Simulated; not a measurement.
# The cost of calculations on CH5AlBeSn

CH5AlBeSn has 9 atoms, and is taken here as neutral and with spin multiplicity 1. A run at the r²SCAN-D4/def2-SVP level (92 basis functions) took 4.8 s, on 1 thread of an Intel Xeon at 2.5 GHz (Skylake/Cascade Lake). Every run below took under ten seconds.

Neighbour distances include: Al–Sn 2.78 Å, Sn–C 2.33 Å, Al–C 1.97 Å, Be–Al 2.23 Å. Single points, computed with an electronic-structure code. Each run used 1 thread of an Intel Xeon at 2.5 GHz (Skylake/Cascade Lake).

| Method | Basis | Energy (hartree) | Wall time | Notes |
| --- | --- | --- | --- | --- |
| r²SCAN-D4 | def2-SVP (92 functions) | −512.41597 | 4.8 s | no search from other starts; core potential |
| HF | STO-3G (51 functions) | −6256.95575 | 1.8 s |  |

No cost ratio is given, since the runs differ in settings.

The r²SCAN-D4/def2-SVP run was launched with `dft run input.yaml --threads 1 --pin off --max-ram 2610MiB --events-out events.jsonl --progress --plain --runs-dir runs`.

Times are wall-clock times, each measured once on a host shared with other jobs, which makes it rough. The times of the program are those of a development build of December 2026. Unless noted, its times include a search for a lower state from other starts. Results belong to these settings; their convergence is not shown here.
